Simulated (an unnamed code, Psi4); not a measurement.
How long does CCSD(T) take for GeHSeCl3?

GeHSeCl3 (SMILES [Cl][Ge]([Cl])([Cl])[SeH]) has 6 atoms, and is taken here as neutral and with spin multiplicity 1. A run at the CCSD(T)/def2-TZVPP level (236 basis functions) finished in 3.3 min in the unnamed code, on 4 threads of an Arm Neoverse V2.

Neighbour distances: Ge–Se 2.32 Å, Ge–Cl 2.13 Å, Se–H 1.47 Å. Single points, computed with the unnamed code. Hardware for each run: 4 threads of an Arm Neoverse V2.

Method      Basis                       Energy (hartree)  Correlation energy (hartree)  HOMO–LUMO gap (eV)  Dipole (D)  Wall time  Notes
BLYP-D4     def2-TZVPP (236 functions)  −5860.06600       –                             3.52                –           1.9 s
revPBE-D4   def2-TZVPP (236 functions)  −5859.37325       –                             3.69                –           1.9 s
B97M-V      def2-TZVPP (236 functions)  −5858.78544       –                             4.34                –           8.0 s
r²SCAN-D4   def2-TZVPP (236 functions)  −5859.86333       –                             4.13                1.60        5.5 s      also forces
HSE06-D4    def2-TZVPP (236 functions)  −5858.96105       –                             4.99                –           4.7 s
PBE0-D4     def2-TZVPP (236 functions)  −5858.98028       –                             5.75                –           4.1 s
r²SCANh-D4  def2-TZVPP (236 functions)  −5859.84825       –                             4.90                –           7.0 s
PBE-QIDH    def2-TZVPP (236 functions)  −5858.08051       –                             –                   –           6.0 s      33 frozen orbitals
MP2         def2-QZVPP (418 functions)  −5856.33424       −1.70508                      –                   –           20 s       33 frozen orbitals
RPA@PBE     def2-TZVPP (236 functions)  −5856.10764       −1.68917                      –                   –           4.4 s      33 frozen orbitals
CCSD(T)     def2-TZVPP (236 functions)  −5855.67389       −1.17157                      –                   –           3.3 min    33 frozen orbitals

On like hardware and at like settings, PBE-QIDH/def2-TZVPP took about 3.1 times as long as BLYP-D4/def2-TZVPP, RPA@PBE/def2-TZVPP about 2.2 times and CCSD(T)/def2-TZVPP about 100 times. No ratio to BLYP-D4/def2-TZVPP is drawn for r²SCAN-D4/def2-TZVPP or MP2/def2-QZVPP, since the runs differ in settings.

Neighbour distances: Ge–Se 2.32 Å, Ge–Cl 2.13 Å, Se–H 1.47 Å. Single points, computed with Psi4 1.11. Settings: density fitting.

Method     Basis                       Energy (hartree)  Correlation energy (hartree)  HOMO–LUMO gap (eV)  Dipole (D)  Notes
PBE-D4     def2-TZVPP (236 functions)  −5858.74024       –                             3.64                1.57
r²SCAN-D4  def2-TZVPP (236 functions)  −5859.86259       –                             4.13                1.61
B3LYP-D4   def2-TZVPP (236 functions)  −5860.10233       –                             5.20                1.63
MP2        def2-QZVPP (418 functions)  −5856.33356       −1.70460                      –                   –           33 frozen orbitals; density fitting for correlation

No ratio to PBE-D4/def2-TZVPP is drawn for r²SCAN-D4/def2-TZVPP, B3LYP-D4/def2-TZVPP or MP2/def2-QZVPP, since the runs differ in hardware or settings.

The CCSD(T)/def2-TZVPP run was launched with:
    dft run in.yaml --threads 4 --pin off --events-out ev --progress --plain --max-ram 10444MiB

Each time is the wall time of a single run on a shared host, where other jobs can slow it. The unnamed code was a development build of December 2026, and later builds may differ in speed. Unless noted, its times include a search for a lower state from other starts. The results hold for the settings shown, and need not be converged.
